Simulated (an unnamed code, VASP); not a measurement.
# Mg2TiCr3S8 at 2 levels of theory: results, times and hardware

The system is a crystal of composition Mg2TiCr3S8. A run at the r²SCAN level (14 atoms, 6×6×6 k mesh) finished in 3.4 min in the unnamed code, on 1 thread of an AMD EPYC 9R45 (Zen 5).

Cell: 14 atoms, space group R-3m, edges of 7.233 Å, angles of 60.5°, 19.32 Å³ per atom. Single point with forces, stress and populations, computed with VASP 6.6.1. Settings: plane waves to 520 eV with PAW (Cr_pv, Mg, S, Ti_sv); a 6×6×6 k mesh; spin-polarised; PBE with 4 MPI ranks on an AMD EPYC 9R45 (Zen 5). Result: no gap, pressure −0.3 GPa, largest force 0.023 eV/Å, net moment 9.91 μB.

The cell is the same as above. Single point with forces, stress, populations and field gradients, computed with the unnamed code. Settings: plane waves to 500 eV with PAW; a 6×6×6 k mesh; spin-polarised. r²SCAN took 3.4 min on 1 thread of an AMD EPYC 9R45 (Zen 5). Result: gap 0.38 eV, pressure −0.5 GPa, largest force 0.197 eV/Å, net moment 10.00 μB.

The r²SCAN run was launched with `dft run input.yaml --threads 1 --pin off --max-ram 3072MiB --backend cpu --events-out ev --progress --plain --runs-dir out`.

Each time is the wall time of a single run on a shared host, where other jobs can slow it. The unnamed code was a development build of December 2026, and later builds may differ in speed. With spin, its times can include a search for a lower state. Gaps are read on the k mesh, which can miss the band edges. The results hold for the settings shown, and need not be converged.
